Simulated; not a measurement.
# C2LiO: results and run times by method

C2LiO has 4 atoms, and is taken here with a charge of −1 and with spin multiplicity 1. A run at the CCSD(T)/def2-TZVPPD level (136 basis functions) finished in 12 s, on 2 threads of an Arm Neoverse V2.

Neighbour distances: C–O 1.28 Å, C–C 1.26 Å, Li–O 1.97 Å, Li–C 1.80 to 2.04 Å. Single points, computed with an electronic-structure code. Settings: def2-TZVPPD (136 functions). Hardware for each run: 2 threads of an Arm Neoverse V2.
- PBE-D4: 1.4 s; energy −158.77365 hartree
- r²SCAN-D4: 3.2 s; energy −158.87673 hartree
- B3LYP-D4: 1.9 s; energy −158.97705 hartree
- PBE0-D4: 1.3 s; energy −158.76763 hartree, HOMO–LUMO gap 1.86 eV
- ωB97M-V: 5.5 s; energy −158.91362 hartree
- CCSD(T) (3 frozen orbitals): 12 s; energy −158.64923 hartree, correlation energy −0.62935 hartree

On like hardware and at like settings, r²SCAN-D4 took about 2.2 times as long as PBE-D4, ωB97M-V about 3.8 times and CCSD(T) about 8.3 times. The highest filled level lies above zero in at least one run, where the extra charge is then held only by the finite basis.

The CCSD(T) run was launched with `dft run in.yaml --threads 2 --pin off --events-out ev --progress --plain --max-ram 4352MiB`.

Times are wall-clock times, each measured once on a host shared with other jobs, which makes it rough. The times of the program are those of a development build of December 2026. Unless noted, its times include a search for a lower state from other starts. The results hold for the settings shown, and need not be converged.
